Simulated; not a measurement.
# Timings for LaAgSO: PBE, HSE06 and more

The system is a crystal of composition LaAgSO. A run at the HSE06 level (8 atoms, 4×4×2 k mesh) finished in 98 s, on one NVIDIA H100 GPU and 2 threads of an AMD EPYC 7R13 (Zen 3). Every run below took under five minutes.

Cell: 8 atoms, space group P4/nmm, edges of 4.068, 4.068 and 9.100 Å, angles of 90°, 18.83 Å³ per atom. Single points with forces and stress, run with an electronic-structure code. Settings: no spin polarisation.
- PBE (plane waves to 420 eV with PAW; 6×6×4 mesh; also bands on a path): 11 s on 2 threads of an AMD EPYC 7R13 (Zen 3); gap 1.35 eV, pressure 1.1 GPa, largest force 0.111 eV/Å
- r²SCAN (plane waves to 500 eV with PAW; 6×6×2 mesh): 12 s on 2 threads of an Intel Xeon Platinum 8259CL (Cascade Lake); gap 1.77 eV, pressure 0.0 GPa, largest force 0.001 eV/Å
- HSE06 (plane waves to 420 eV with PAW; 4×4×2 mesh; also bands on a path and fields on a grid): 98 s on one NVIDIA H100 GPU and 2 threads of an AMD EPYC 7R13 (Zen 3); gap 2.38 eV, pressure −0.4 GPa, largest force 0.264 eV/Å
- PBE0 (plane waves to 420 eV with PAW; 4×4×2 mesh; also bands on a path): 1.8 min on one NVIDIA H100 GPU and 2 threads of an AMD EPYC 7R13 (Zen 3); gap 3.08 eV, pressure −0.4 GPa, largest force 0.247 eV/Å

No ratio to PBE is drawn for r²SCAN, HSE06 or PBE0, since the runs differ in hardware and settings.

Starting cell: 8 atoms, space group P4/nmm, edges of 4.067, 4.067 and 9.063 Å, angles of 90°, 18.74 Å³ per atom. Relaxations of cell and atoms, run with an electronic-structure code. Settings: a 6×6×4 k mesh; no spin polarisation. Each one ran with 2 threads of an AMD EPYC 9R45 (Zen 5).
- PBE (plane waves to 420 eV with PAW (an earlier set)): 18 s; relaxed volume 19.03 Å³/atom, gap 1.33 eV
- r²SCAN (plane waves to 500 eV with PAW (an earlier set)): 31 s; relaxed volume 18.84 Å³/atom, gap 1.77 eV

No cost ratio is given, since the runs differ in settings.

The r²SCAN (relaxation) run was launched with `dft run input.yaml --threads 2 --pin off --max-ram 5632MiB --backend cpu --events-out ev --progress --plain --runs-dir out`.

Each time is the wall time of a single run on a host shared with other jobs, which makes it rough. Other jobs may have used the GPU too. The program was a development build of December 2026, and later builds may differ in speed. Gaps are read on the k mesh, which can miss the band edges. The results hold for the settings shown, and need not be converged.
